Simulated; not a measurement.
The cost of calculations on C2H8AlFSi

C2H8AlFSi (SMILES [CH3][Al]([SiH3])[CH2]F) has 13 atoms, and is taken here as neutral and with spin multiplicity 1. A run at the CCSD(T)/def2-SVP level (118 basis functions) needed 23 s, on 2 threads of an Intel Xeon at 2.5 GHz (Skylake/Cascade Lake).

Neighbour distances include: Al–Si 2.47 Å, Al–C 1.97 to 2.00 Å, C–F 1.40 Å, Si–H 1.50 Å. Single points, run with an electronic-structure code. Hardware for each run: 2 threads of an Intel Xeon at 2.5 GHz (Skylake/Cascade Lake).

Method   Basis                       Energy (hartree)  Correlation energy (hartree)  Wall time  Notes
MP2      def2-TZVPP (289 functions)  −711.55976        −0.80394                      20 s       13 frozen orbitals
CCSD(T)  def2-SVP (118 functions)    −711.06920        −0.71532                      23 s       13 frozen orbitals

No cost ratio is given, since the runs differ in settings.

Neighbour distances at the start include: Al–Si 2.33 Å, Al–C 1.95 to 2.03 Å, C–F 1.33 Å, Si–H 1.45 to 1.51 Å. Geometry optimisation, computed with an electronic-structure code. Settings: def2-mTZVP (125 functions). B3LYP-D4 took 2.1 min on 2 threads of an Arm Neoverse N1. Result: energy −712.90282 hartree, dipole 2.69 D.

The CCSD(T)/def2-SVP run was launched with:
    dft run input.yaml --threads 2 --pin off --max-ram 5220MiB --events-out events.jsonl --progress --plain --runs-dir runs

Each time is the wall time of a single run on a host shared with other jobs, which makes it rough. The program was a development build of December 2026, and later builds may differ in speed. Unless noted, its times include a search for a lower state from other starts. Results belong to these settings; their convergence is not shown here.
